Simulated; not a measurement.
# The cost of calculations on CH3InO4

CH3InO4 (SMILES O=[C](O)[In]([OH])[OH]) has 9 atoms, and is taken here as neutral and with spin multiplicity 1. A run at the CCSD(T)/def2-TZVPP level (247 basis functions) took 5.6 min, on 4 threads of an Arm Neoverse V1.

Neighbour distances: In–O 1.97 to 1.98 Å, In–C 2.18 Å, C–O 1.20 to 1.34 Å, O–H 0.96 to 0.97 Å. Single points, run with an electronic-structure code. Settings: core potential. Each one ran with 4 threads of an Arm Neoverse V1.

| Method | Basis | Energy (hartree) | Correlation energy (hartree) | HOMO–LUMO gap (eV) | Dipole (D) | Wall time | Notes |
| --- | --- | --- | --- | --- | --- | --- | --- |
| LDA | def2-TZVPP (247 functions) | −528.33969 | – | 4.22 | – | 1.4 s |  |
| revPBE-D4 | def2-TZVPP (247 functions) | −531.10524 | – | 4.26 | – | 2.1 s |  |
| B97M-V | def2-TZVPP (247 functions) | −531.04459 | – | 4.60 | – | 9.0 s |  |
| r²SCAN-D4 | def2-TZVPP (247 functions) | −531.04659 | – | 4.72 | 2.44 | 4.7 s | also forces |
| HSE06-D4 | def2-TZVPP (247 functions) | −530.76088 | – | 5.69 | – | 3.4 s |  |
| PBE0-D4 | def2-TZVPP (247 functions) | −530.77725 | – | 6.46 | – | 3.2 s |  |
| r²SCAN0-D4 | def2-TZVPP (247 functions) | −530.95036 | – | 6.80 | – | 5.5 s |  |
| B2PLYP | def2-TZVPP (247 functions) | −530.70597 | – | – | – | 6.5 s | 9 frozen orbitals |
| MP2 | def2-QZVPP (457 functions) | −530.14862 | −1.67002 | – | – | 21 s | 9 frozen orbitals |
| RPA@PBE | def2-TZVPP (247 functions) | −530.43142 | −2.06585 | – | – | 7.5 s | 9 frozen orbitals |
| CCSD(T) | def2-TZVPP (247 functions) | −529.90095 | −1.43991 | – | – | 5.6 min | 9 frozen orbitals |

On like hardware and at like settings, B2PLYP/def2-TZVPP took about 4.8 times as long as LDA/def2-TZVPP, RPA@PBE/def2-TZVPP about 5.6 times and CCSD(T)/def2-TZVPP about 250 times. No ratio to LDA/def2-TZVPP is drawn for r²SCAN-D4/def2-TZVPP or MP2/def2-QZVPP, since the runs differ in settings.

The CCSD(T)/def2-TZVPP run was launched with `dft run in.yaml --threads 4 --pin off --events-out ev --progress --plain --max-ram 10444MiB`.

Each time is the wall time of a single run on a shared host, where other jobs can slow it. The times of the program are those of a development build of December 2026. Unless noted, its times include a search for a lower state from other starts. Results belong to these settings; their convergence is not shown here.
